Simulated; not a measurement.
# CH5F2Si2 at 2 levels of theory: results, times and hardware

CH5F2Si2 (SMILES C[SiH2][Si+](F)F) has 10 atoms, and is taken here with a charge of +1 and with spin multiplicity 1. A run at the r²SCAN-D4/def2-SVP level (103 basis functions) needed 2.3 s, on 2 threads of an Intel Xeon Platinum 8375C (Ice Lake). Every run below took under ten seconds.

Neighbour distances include: Si–Si 2.42 Å, Si–F 1.57 to 1.58 Å, Si–C 1.89 Å, Si–H 1.47 Å. Single points, computed with an electronic-structure code. Each one ran with 2 threads of an Intel Xeon Platinum 8375C (Ice Lake).
- r²SCAN-D4 (def2-SVP, 103 functions; no search from other starts): 2.3 s; energy −819.05115 hartree, HOMO–LUMO gap 5.12 eV
- HF (STO-3G, 38 functions): 0.35 s; energy −807.47622 hartree

No ratio is drawn from the two times, since the runs differ in settings.

The r²SCAN-D4/def2-SVP run was launched with `dft run input.yaml --threads 2 --pin off --max-ram 4350MiB --events-out events.jsonl --progress --plain --runs-dir runs`.

Each time is the wall time of a single run on a host shared with other jobs, which makes it rough. The times of the program are those of a development build of December 2026. Unless noted, its times include a search for a lower state from other starts. The results hold for the settings shown, and need not be converged.
